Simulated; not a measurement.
# Cu32Cl31 at 2 levels of theory: results, times and hardware

The system is a supercell of composition Cu32Cl31 with a charge of +1 per cell. A run at the HSE06 level (63 atoms, 1×1×1 shifted k mesh) finished in 45 s, on one NVIDIA GB300 GPU and 8 threads of an Arm Neoverse V2.

Cell: 63 atoms, edges of 10.579 Å, angles of 90°, 18.79 Å³ per atom. Single point with forces, populations and analysis of states, computed with an electronic-structure code. Settings: plane waves to 420 eV with PAW; a 1×1×1 shifted k mesh; no spin polarisation; symmetry off. HSE06 took 45 s on one NVIDIA GB300 GPU and 8 threads of an Arm Neoverse V2. Result: gap 2.98 eV, largest force 0.306 eV/Å.

Starting cell: 63 atoms, edges of 10.579 Å, angles of 90°, 18.79 Å³ per atom. Its atoms' positions may differ from those above. Relaxation of the atoms, run with an electronic-structure code. Further output: populations. Settings: plane waves to 420 eV with PAW; a 1×1×1 shifted k mesh; no spin polarisation; symmetry off. PBEsol took 18 s on one NVIDIA GB300 GPU and 8 threads of an Arm Neoverse V2. Result: gap 1.24 eV.

The HSE06 run was launched with `dft run in.yaml --threads 8 --pin off --max-ram 118750MiB --runs-dir r --events-out ev --progress --plain --backend cuda --devices 0,`.

Each time is the wall time of a single run on a host shared with other jobs, which makes it rough. Other jobs may have used the GPU too. The program was a development build of December 2026, and later builds may differ in speed. Gaps lie between the cell's highest filled and lowest empty level on the k mesh. Results belong to these settings; their convergence is not shown here.
